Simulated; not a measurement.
# How long does r²SCAN take for BSnGeH2F?

BSnGeH2F (SMILES F[BH][GeH]=[Sn]) has 6 atoms, and is taken here as neutral and with spin multiplicity 3, which need not be its ground state. A run at the r²SCAN-D4/def2-SVP level (96 basis functions) took 15 s, on 1 thread of an AMD EPYC (Zen 3). Every run below took under a minute.

Neighbour distances include: Sn–Ge 2.55 Å, B–Ge 2.03 Å, B–F 1.33 Å, Ge–H 1.57 Å. Single points, run with an electronic-structure code. Settings: unrestricted. Hardware for each run: 1 thread of an AMD EPYC (Zen 3).

| Method | Basis | Energy (hartree) | Wall time | Notes |
| --- | --- | --- | --- | --- |
| r²SCAN-D4 | def2-SVP (96 functions) | −2416.85455 | 15 s | no search from other starts; core potential |
| HF | STO-3G (57 functions) | −8138.60627 | 25 s |  |

No ratio is drawn from the two times, since the runs differ in settings.

The r²SCAN-D4/def2-SVP run was launched with `dft run input.yaml --threads 1 --pin off --max-ram 2610MiB --events-out events.jsonl --progress --plain --runs-dir runs`.

Each time is the wall time of a single run on a shared host, where other jobs can slow it. The times of the program are those of a development build of December 2026. Unless noted, its times include a search for a lower state from other starts. Results belong to these settings; their convergence is not shown here.
